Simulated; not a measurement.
# Timings for KNa8: PBE, PBE0 and more

KNa8 has 9 atoms, and is taken here with a charge of +1 and with spin multiplicity 3, which need not be its ground state. A run at the PBE0/def2-TZVP level (289 basis functions) needed 3.8 min, on 4 threads of an Arm Neoverse N1.

Neighbour distances: K–Na 3.73 to 4.40 Å, Na–Na 3.28 to 4.14 Å. Single points, computed with an electronic-structure code. Settings: def2-TZVP (289 functions); unrestricted; no search from other starts. Each run used 4 threads of an Arm Neoverse N1.

| Method | Energy (hartree) | Wall time | Notes |
| --- | --- | --- | --- |
| PBE | −1897.03274 | 87 s | started from an earlier run |
| r²SCAN | −1897.87793 | 3.8 min | started from an earlier run |
| PBE0 | −1897.18965 | 3.8 min |  |

No ratio to PBE is drawn for r²SCAN or PBE0, because of different settings or a start from an earlier run.

The PBE0 run was launched with `dft run in.yaml --threads 4 --pin off --events-out ev --progress --plain --max-ram 8704MiB`.

Each time is the wall time of a single run on a host shared with other jobs, which makes it rough. The times of the program are those of a development build of December 2026. The results hold for the settings shown, and need not be converged.
